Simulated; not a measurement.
How long does r²SCAN take for AlBN2H4?

AlBN2H4 (SMILES N=B[NH][AlH2]) has 8 atoms, and is taken here as neutral and with spin multiplicity 1. A run at the r²SCAN-D4/def2-SVP level (80 basis functions) needed 4.2 s, on 1 thread of an Intel Xeon at 2.5 GHz (Skylake/Cascade Lake). Every run below took under ten seconds.

Neighbour distances: Al–N 1.79 Å, B–N 1.25 to 1.41 Å, Al–H 1.54 Å, N–H 0.99 to 1.02 Å. Single points, computed with an electronic-structure code. Each run used 1 thread of an Intel Xeon at 2.5 GHz (Skylake/Cascade Lake).

Method     Basis                    Energy (hartree)  Wall time  Notes
r²SCAN-D4  def2-SVP (80 functions)  −378.95949        4.2 s      no search from other starts
HF         STO-3G (28 functions)    −373.24888        0.96 s

No cost ratio is given, since the runs differ in settings.

The r²SCAN-D4/def2-SVP run was launched with:
    dft run input.yaml --threads 1 --pin off --max-ram 2610MiB --events-out events.jsonl --progress --plain --runs-dir runs

Times are wall-clock times, each measured once on a host shared with other jobs, which makes it rough. The program was a development build of December 2026, and later builds may differ in speed. Unless noted, its times include a search for a lower state from other starts. The results hold for the settings shown, and need not be converged.
